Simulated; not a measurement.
# CH4F3NZr at 2 levels of theory: results, times and hardware

CH4F3NZr has 10 atoms, and is taken here as neutral and with spin multiplicity 1. A run at the r²SCAN-D4/def2-SVP level (121 basis functions) took 3.6 s, on 2 threads of an Arm Neoverse V1. Every run below took under ten seconds.

Neighbour distances include: Zr–F 1.87 to 2.20 Å, Zr–N 2.06 Å, Zr–C 2.81 Å, C–N 1.42 Å. Single points, computed with an electronic-structure code. Each one ran with 2 threads of an Arm Neoverse V1.
- r²SCAN-D4 (def2-SVP, 121 functions; no search from other starts; core potential): 3.6 s; energy −441.48869 hartree, HOMO–LUMO gap 3.91 eV
- HF (STO-3G, 56 functions): 0.85 s; energy −3891.00261 hartree

No cost ratio is given, since the runs differ in settings.

The r²SCAN-D4/def2-SVP run was launched with `dft run input.yaml --threads 2 --pin off --max-ram 5220MiB --events-out events.jsonl --progress --plain --runs-dir runs`.

Each time is the wall time of a single run on a shared host, where other jobs can slow it. The times of the program are those of a development build of December 2026. Unless noted, its times include a search for a lower state from other starts. The results hold for the settings shown, and need not be converged.
